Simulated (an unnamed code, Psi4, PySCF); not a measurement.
C6H10OS: results and run times by method

C6H10OS (SMILES CSC(C)=CC(C)=O) has 18 atoms, and is taken here as neutral and with spin multiplicity 1. A run at the CCSD(T)/def2-TZVPP level (399 basis functions) took 30 s in the unnamed code, on one NVIDIA H100 GPU and 2 threads of an AMD EPYC 7R13 (Zen 3).

Neighbour distances: C–S 1.73 to 1.79 Å, C–O 1.22 Å, C–C 1.35 to 1.51 Å, C–H 1.09 Å. Single points, computed with the unnamed code. Each one ran with one NVIDIA H100 GPU and 2 threads of an AMD EPYC 7R13 (Zen 3).

Method        Basis                       Energy (hartree)  Correlation energy (hartree)  HOMO–LUMO gap (eV)  Dipole (D)  Wall time  Notes
BLYP-D4       def2-TZVPP (399 functions)  −708.09495        –                             3.14                –           3.7 s
revPBE-D4     def2-TZVPP (399 functions)  −708.07930        –                             3.10                –           3.4 s
B97M-V        def2-TZVPP (399 functions)  −708.08011        –                             3.65                –           3.8 s
r²SCAN-D4     def2-TZVPP (399 functions)  −707.99018        –                             3.49                2.63        4.9 s      also forces
CAM-B3LYP-D4  def2-TZVPP (399 functions)  −708.05179        –                             7.41                –           5.5 s
HSE06-D4      def2-TZVPP (399 functions)  −707.67167        –                             4.32                –           3.9 s
PBE0-D4       def2-TZVPP (399 functions)  −707.69739        –                             5.09                –           3.6 s
B2PLYP        def2-TZVPP (399 functions)  −707.79536        –                             –                   –           9.0 s      12 frozen orbitals
MP2           def2-QZVPP (769 functions)  −707.06241        −1.50718                      –                   –           9.0 s      12 frozen orbitals
RPA@PBE       def2-TZVPP (399 functions)  −707.73534        −2.29615                      –                   –           6.0 s      12 frozen orbitals
CCSD(T)       def2-TZVPP (399 functions)  −707.06646        −1.53638                      –                   –           30 s       12 frozen orbitals

No ratio to BLYP-D4/def2-TZVPP is drawn for the higher levels, because of different settings or a GPU on a shared host.

Another geometry was used too. Neighbour distances: C–S 1.75 to 1.79 Å, C–O 1.22 Å, C–C 1.35 to 1.51 Å, C–H 1.09 Å. Single points, run with Psi4 1.11. Settings: def2-SVP (166 functions).

Method      Energy (hartree)  Correlation energy (hartree)  HOMO–LUMO gap (eV)  Dipole (D)  Notes
PBE         −707.13859        –                             3.06                3.07
r²SCAN      −707.49678        –                             3.49                3.12        also forces
HF          −705.04637        –                             11.28               2.83
ωB97M-V     −707.53433        –                             9.24                2.72
DSD-PBEP86  −706.71151        –                             –                   –           12 frozen orbitals; density fitting for correlation
MP2         −706.18134        −1.13497                      –                   –           12 frozen orbitals

Another geometry was used too. Neighbour distances: C–S 1.76 to 1.82 Å, C–O 1.22 Å, C–C 1.35 to 1.51 Å, C–H 1.08 to 1.09 Å. NMR calculations, computed with PySCF 2.14.0 (with in-house routines). Settings: pcSseg-1 (193 functions); density fitting. Each one ran with 1 thread of an AMD EPYC 7B13 (Zen 3).

Method   Mean C shielding (ppm)  Mean H shielding (ppm)  HOMO–LUMO gap (eV)  Notes
KT2      96.4                    28.65                   3.21                continuum solvent, acetone; also field gradients
ωB97X-D  91.4                    28.96                   8.55                continuum solvent, cyclohexane

The CCSD(T)/def2-TZVPP run was launched with:
    dft run in.yaml --threads 2 --pin off --events-out ev --progress --plain --max-ram 32768MiB --backend cuda --devices 0, --max-vram 18GiB

Each time is the wall time of a single run on a shared host, where other jobs can slow it. Other jobs may have used the GPU too. The unnamed code was a development build of December 2026, and later builds may differ in speed. Unless noted, its times include a search for a lower state from other starts. Results belong to these settings; their convergence is not shown here.
